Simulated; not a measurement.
# Timings for Ga64BAs63: PBE, HSE06 and more

The system is a supercell of composition Ga64BAs63 with a charge of −2 per cell. A run at the HSE06 level (128 atoms, 1×1×1 k mesh) took 78 s, on one NVIDIA H100 GPU and 4 threads of an AMD EPYC 7R13 (Zen 3), building on an earlier run. Every run below took under five minutes.

Cell: 128 atoms, edges of 16.023 Å, angles of 60°, 22.72 Å³ per atom. Single points with forces, run with an electronic-structure code. Settings: no spin polarisation. Each one ran with one NVIDIA H100 GPU and 4 threads of an AMD EPYC 7R13 (Zen 3).
- PBE (plane waves to 420 eV with PAW (an earlier set); 2×2×2 shifted mesh; started from an earlier run; also populations and analysis of states): 76 s; gap 1.02 eV, largest force 0.105 eV/Å
- r²SCAN (plane waves to 500 eV with PAW (an earlier set); 2×2×2 shifted mesh): 26 s; gap 1.38 eV, largest force 0.123 eV/Å
- HSE06 (plane waves to 420 eV with PAW (an earlier set); 1×1×1 mesh; started from an earlier run; also populations and analysis of states): 78 s; gap 1.35 eV, largest force 0.154 eV/Å

No ratio to PBE is drawn for r²SCAN or HSE06, since the runs differ in settings.

Each time is the wall time of a single run on a shared host, where other jobs can slow it. Other jobs may have used the GPU too. The times of the program are those of a development build of December 2026. Gaps lie between the cell's highest filled and lowest empty level on the k mesh. The results hold for the settings shown, and need not be converged.
